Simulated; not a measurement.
# How long does r²SCAN take for Mn2NH?

The system is a crystal of composition Mn2NH. A run at the r²SCAN level (4 atoms, 12×12×12 k mesh) took 1.8 min, on 1 thread of an Intel Xeon Platinum 8259CL (Cascade Lake).

Starting cell: 4 atoms, space group R-3m, edges of 4.835 Å, angles of 33.5°, 7.66 Å³ per atom. Relaxation of cell and atoms, run with an electronic-structure code. Further output: populations. Settings: plane waves to 420 eV with PAW; a 12×12×12 k mesh; spin-polarised. PBE took 2.3 min on 1 thread of an Intel Xeon Platinum 8259CL (Cascade Lake). Result: relaxed volume 7.61 Å³/atom, no gap, net moment 3.65 μB.

Another cell: 4 atoms, space group R-3m, edges of 4.832 Å, angles of 33.4°, 7.61 Å³ per atom. Single point with forces, stress and populations, computed with an electronic-structure code. Settings: plane waves to 500 eV with PAW; a 12×12×12 k mesh; spin-polarised. r²SCAN took 1.8 min on 1 thread of an Intel Xeon Platinum 8259CL (Cascade Lake). Result: no gap, pressure 7.2 GPa, largest force 0.281 eV/Å, net moment 4.83 μB.

The r²SCAN run was launched with `dft run input.yaml --threads 1 --pin off --max-ram 2560MiB --backend cpu --events-out ev --progress --plain --runs-dir out`.

Each time is the wall time of a single run on a shared host, where other jobs can slow it. The program was a development build of December 2026, and later builds may differ in speed. With spin, its times can include a search for a lower state. Some runs may not have reached the lowest state. Results belong to these settings; their convergence is not shown here.
